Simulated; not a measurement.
How long does r²SCAN take for CuTl?

The system is a crystal of composition CuTl. A relaxation of cell and atoms at the r²SCAN level (4 atoms, 10×10×10 k mesh) took 69 s, on 1 thread of an Intel Xeon Platinum 8259CL (Cascade Lake). Every run below took under five minutes.

Starting cell: 4 atoms, space group Fd-3m, edges of 4.895 Å, angles of 60°, 20.73 Å³ per atom. Relaxation of cell and atoms, computed with an electronic-structure code. Settings: plane waves to 500 eV with PAW; a 10×10×10 k mesh; no spin polarisation. r²SCAN took 69 s on 1 thread of an Intel Xeon Platinum 8259CL (Cascade Lake). Result: relaxed volume 20.06 Å³/atom, no gap.

Starting cell: 4 atoms, space group Fd-3m, edges of 4.884 Å, angles of 60°, 20.60 Å³ per atom. Relaxation of cell and atoms, run with an electronic-structure code. Settings: plane waves to 420 eV with PAW; a 10×10×10 k mesh; no spin polarisation. PBEsol took 38 s on 1 thread of an Arm Neoverse V2. Result: relaxed volume 19.33 Å³/atom, no gap.

The r²SCAN run was launched with:
    dft run input.yaml --threads 1 --pin off --max-ram 2560MiB --backend cpu --events-out ev --progress --plain --runs-dir out

Each time is the wall time of a single run on a host shared with other jobs, which makes it rough. The times of the program are those of a development build of December 2026. The results hold for the settings shown, and need not be converged.
